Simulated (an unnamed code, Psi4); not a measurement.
C2H7BO at 14 levels of theory: results, times and hardware

C2H7BO (SMILES BOCC) has 11 atoms, and is taken here as neutral and with spin multiplicity 1. A run at the CCSD(T)/def2-TZVPP level (222 basis functions) needed 57 s in the unnamed code, on 4 threads of an Arm Neoverse V1.

Neighbour distances include: C–O 1.42 Å, B–O 1.34 Å, C–C 1.51 Å, C–H 1.09 to 1.10 Å. Single points, run with the unnamed code. Each one ran with 4 threads of an Arm Neoverse V1.

Method     Basis                       Energy (hartree)  Correlation energy (hartree)  HOMO–LUMO gap (eV)  Dipole (D)  Wall time  Notes
BLYP-D4    def2-TZVPP (222 functions)  −180.53092        –                             5.79                –           1.4 s
revPBE-D4  def2-TZVPP (222 functions)  −180.55310        –                             5.80                –           1.4 s
B97M-V     def2-TZVPP (222 functions)  −180.58158        –                             6.43                –           6.5 s
r²SCAN-D4  def2-TZVPP (222 functions)  −180.48560        –                             6.45                1.80        3.2 s      also forces
HSE06-D4   def2-TZVPP (222 functions)  −180.36726        –                             7.42                –           1.8 s
PBE0-D4    def2-TZVPP (222 functions)  −180.37822        –                             8.21                –           1.7 s
ωB97X-V    def2-TZVPP (222 functions)  −180.54025        –                             12.83               –           4.8 s
B2PLYP     def2-TZVPP (222 functions)  −180.44078        –                             –                   –           3.1 s      4 frozen orbitals
MP2        def2-QZVPP (438 functions)  −180.20899        −0.73960                      –                   –           14 s       4 frozen orbitals
RPA@PBE    def2-TZVPP (222 functions)  −180.58144        −1.16324                      –                   –           3.4 s      4 frozen orbitals
CCSD(T)    def2-TZVPP (222 functions)  −180.21882        −0.75842                      –                   –           57 s       4 frozen orbitals

With matching settings and hardware, B2PLYP/def2-TZVPP took about 2.3 times as long as BLYP-D4/def2-TZVPP, RPA@PBE/def2-TZVPP about 2.5 times and CCSD(T)/def2-TZVPP about 42 times. No ratio to BLYP-D4/def2-TZVPP is drawn for r²SCAN-D4/def2-TZVPP or MP2/def2-QZVPP, since the runs differ in settings.

Another geometry was used too. Neighbour distances include: C–O 1.43 Å, B–O 1.34 Å, C–C 1.51 Å, C–H 1.10 to 1.11 Å. Single points, run with the unnamed code. Settings: no search from other starts; started from an earlier run.

Method   Basis                       Energy (hartree)  Correlation energy (hartree)  HOMO–LUMO gap (eV)  Wall time  Hardware                                            Notes
PBE-D4   def2-TZVP (166 functions)   −180.35326        –                             5.70                1.4 s      2 threads, AMD EPYC 7R13 (Zen 3)
HF       def2-TZVP (166 functions)   −179.45714        –                             14.96               0.86 s     2 threads, AMD EPYC 7R13 (Zen 3)
CCSD(T)  def2-TZVPP (222 functions)  −180.21842        −0.75928                      –                   14 s       1 × NVIDIA H100 + 2 threads, AMD EPYC 7R13 (Zen 3)  4 frozen orbitals

No ratio to PBE-D4/def2-TZVP is drawn for CCSD(T)/def2-TZVPP, since the runs differ in hardware and settings.

Neighbour distances include: C–O 1.42 Å, B–O 1.34 Å, C–C 1.51 Å, C–H 1.09 to 1.10 Å. Single points, computed with Psi4 1.11. Settings: density fitting. Each one ran with 2 threads of an AMD EPYC 9R45 (Zen 5).

Method     Basis                       Energy (hartree)  Correlation energy (hartree)  HOMO–LUMO gap (eV)  Dipole (D)  Notes
PBE-D4     def2-TZVPP (222 functions)  −180.35517        –                             5.73                1.82
r²SCAN-D4  def2-TZVPP (222 functions)  −180.48570        –                             6.45                1.80
ωB97M-V    def2-TZVPP (222 functions)  −180.50355        –                             12.43               1.78
MP2        def2-QZVPP (438 functions)  −180.20871        −0.73937                      –                   –           4 frozen orbitals; density fitting for correlation
CCSD(T)    def2-TZVPP (222 functions)  −180.21928        −0.75892                      –                   –           4 frozen orbitals; density fitting for correlation

No ratio to PBE-D4/def2-TZVPP is drawn for the higher levels, since the runs differ in settings.

The CCSD(T)/def2-TZVPP (unnamed code, CPU) run was launched with:
    dft run in.yaml --threads 4 --pin off --events-out ev --progress --plain --max-ram 10444MiB

Times are wall-clock times, each measured once on a host shared with other jobs, which makes it rough. Other jobs may have used the GPU too. The times of the unnamed code are those of a development build of December 2026. Unless noted, its times include a search for a lower state from other starts. Results belong to these settings; their convergence is not shown here.
